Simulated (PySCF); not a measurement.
# C13H6ClF3OS3 at 2 levels of theory: results, times and hardware

C13H6ClF3OS3 (SMILES COc1cc(-c2cc(F)c(-c3sc(F)cc3Cl)s2)sc1F) has 27 atoms, and is taken here as neutral and with spin multiplicity 1. A run at the B3LYP/6-31G* level (322 basis functions) needed 86 s in PySCF, on 1 thread of an Arm Neoverse V1. Every run below took under five minutes.

Neighbour distances include: C–Cl 1.71 Å, C–S 1.73 to 1.75 Å, C–F 1.33 to 1.34 Å, C–O 1.35 to 1.41 Å. NMR calculation, computed with PySCF 2.14.0 (with in-house routines). Settings: 6-31G* (322 functions); density fitting. WP04 took 3.0 min on 1 thread of an Arm Neoverse V1. Result: mean C shielding 65.3 ppm, mean H shielding 27.69 ppm, HOMO–LUMO gap 2.98 eV.

The geometry is the same as above. Single point, run with PySCF 2.14.0 (with in-house routines). Settings: 6-31G* (322 functions); density fitting. B3LYP took 86 s on 1 thread of an Arm Neoverse V1. Result: energy −2528.37699 hartree, HOMO–LUMO gap 3.45 eV, dipole 2.31 D.

Times are wall-clock times, each measured once on a host shared with other jobs, which makes it rough. Results belong to these settings; their convergence is not shown here.
